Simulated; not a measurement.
# Timings for AlSi2NH6Cl2: HF and r²SCAN

AlSi2NH6Cl2 has 12 atoms, and is taken here as neutral and with spin multiplicity 1. A run at the r²SCAN-D4/def2-SVP level (134 basis functions) needed 4.2 s, on 2 threads of an Arm Neoverse V2. Every run below took under ten seconds.

Neighbour distances include: Si–Cl 2.15 Å, Al–Cl 2.03 to 2.26 Å, Al–Si 2.79 Å, Si–N 1.70 to 1.75 Å. Single points, computed with an electronic-structure code. Hardware for each run: 2 threads of an Arm Neoverse V2.
- r²SCAN-D4 (def2-SVP, 134 functions; no search from other starts): 4.2 s; energy −1799.60816 hartree, HOMO–LUMO gap 4.95 eV
- HF (STO-3G, 56 functions): 0.32 s; energy −1776.85469 hartree

No ratio is drawn from the two times, since the runs differ in settings.

The r²SCAN-D4/def2-SVP run was launched with `dft run input.yaml --threads 2 --pin off --max-ram 6090MiB --events-out events.jsonl --progress --plain --runs-dir runs`.

Times are wall-clock times, each measured once on a host shared with other jobs, which makes it rough. The program was a development build of December 2026, and later builds may differ in speed. Unless noted, its times include a search for a lower state from other starts. The results hold for the settings shown, and need not be converged.
